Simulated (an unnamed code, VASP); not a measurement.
# The cost of calculations on Ga2SeS

The system is a crystal of composition Ga2SeS.

Starting cell: 8 atoms, space group P6_3mc, edges of 3.672, 3.672 and 16.366 Å, angles of 90°, 90° and 120°, 23.89 Å³ per atom. Relaxations of cell and atoms, run with VASP 6.6.1. Settings: a 6×6×2 k mesh; no spin polarisation. Hardware for each run: 1 MPI rank on an AMD EPYC (Zen 5).

| Method | Basis | Relaxed volume (Å³/atom) | Gap (eV) | Wall time |
| --- | --- | --- | --- | --- |
| PBE-D3(BJ) | PAW (Ga_d, S, Se), 500 eV | 23.04 | 1.20 | 17 min |
| PBEsol-D3(BJ) | PAW (Ga_d, S, Se), 500 eV | 21.62 | 1.02 | 19 min |
| r²SCAN+rVV10 | PAW (Ga_d, S, Se), 550 eV | 23.41 | 1.75 | 1.9 h |

No ratio to PBE-D3(BJ) is drawn for r²SCAN+rVV10, since the runs differ in settings. The time of r²SCAN+rVV10 includes a first relaxation with PBE, which took 27 min.

Another cell: 8 atoms, space group P6_3mc, edges of 3.681, 3.681 and 15.703 Å, angles of 90°, 90° and 120°, 23.03 Å³ per atom. Single points with forces, stress and bands on a path, run with the unnamed code. Settings: plane waves to 420 eV with PAW; no spin polarisation.

| Method | k mesh | Gap (eV) | Pressure (GPa) | Largest force (eV/Å) |
| --- | --- | --- | --- | --- |
| PBE-D3(BJ) | 9×9×2 | 1.20 | 0.0 | 0.000 |
| HSE06 | 6×6×2 | 2.01 | 0.2 | 0.324 |

The HSE06 run was launched with `dft run input.yaml --threads 4 --pin off --max-ram 10240MiB --backend cpu --events-out ev --progress --plain --runs-dir out`.

Times are wall-clock times, each measured once on a shared host, where other jobs can slow it. Gaps are read on the k mesh, which can miss the band edges. The results hold for the settings shown, and need not be converged.
